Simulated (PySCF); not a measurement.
# The cost of calculations on C2H2BBrCl2

C2H2BBrCl2 (SMILES ClC=C(Cl)BBr) has 8 atoms, and is taken here as neutral and with spin multiplicity 1. A TDDFT calculation at the B3LYP/def2-SVPD level (171 basis functions) finished in 45 s in PySCF, on 1 thread of an Arm Neoverse N1.

Neighbour distances include: B–Br 1.86 Å, C–Cl 1.70 to 1.74 Å, C–C 1.35 Å, B–C 1.54 Å. TDDFT calculation with polarisability and fields on a grid, run with PySCF 2.14.0 (with in-house routines). Settings: def2-SVPD (171 functions); density fitting. B3LYP (8 singlets and 3 triplets) took 45 s on 1 thread of an Arm Neoverse N1. Result: lowest singlet excitation 4.22 eV, HOMO–LUMO gap 4.60 eV.

The geometry is the same as above. NMR calculation with field gradients and fields on a grid, run with PySCF 2.14.0 (with in-house routines). Settings: pcSseg-1 (150 functions); density fitting. PBE0 took 36 s on 1 thread of an Arm Neoverse N1. Result: mean C shielding 29.8 ppm, mean H shielding 24.17 ppm, HOMO–LUMO gap 5.00 eV.

Each time is the wall time of a single run on a shared host, where other jobs can slow it. Results belong to these settings; their convergence is not shown here.
